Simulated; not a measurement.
NbS4: results and run times by method

NbS4 has 5 atoms, and is taken here with a charge of −3 and with spin multiplicity 3, which need not be its ground state. A run at the PBE0-D4/def2-TZVPD level (224 basis functions) finished in 2.6 min, on 4 threads of an Intel Xeon at 2.5 GHz. Every run below took under five minutes.

Neighbour distances: Nb–S 2.33 Å. Single points, run with an electronic-structure code. Settings: def2-TZVPD (224 functions); unrestricted; no search from other starts; core potential. Each one ran with 4 threads of an Intel Xeon at 2.5 GHz.

Method     Energy (hartree)  Wall time  Notes
PBE-D4     −1649.18852       55 s       started from an earlier run
r²SCAN-D4  −1649.75044       89 s       started from an earlier run
PBE0-D4    −1649.24503       2.6 min

No ratio to PBE-D4 is drawn for r²SCAN-D4 or PBE0-D4, because of different settings or a start from an earlier run. The highest filled level lies above zero in at least one run, where the extra charge is then held only by the finite basis.

The PBE0-D4 run was launched with:
    dft run in.yaml --threads 4 --pin off --events-out ev --progress --plain --max-ram 3916MiB

Each time is the wall time of a single run on a host shared with other jobs, which makes it rough. The times of the program are those of a development build of December 2026. Results belong to these settings; their convergence is not shown here.
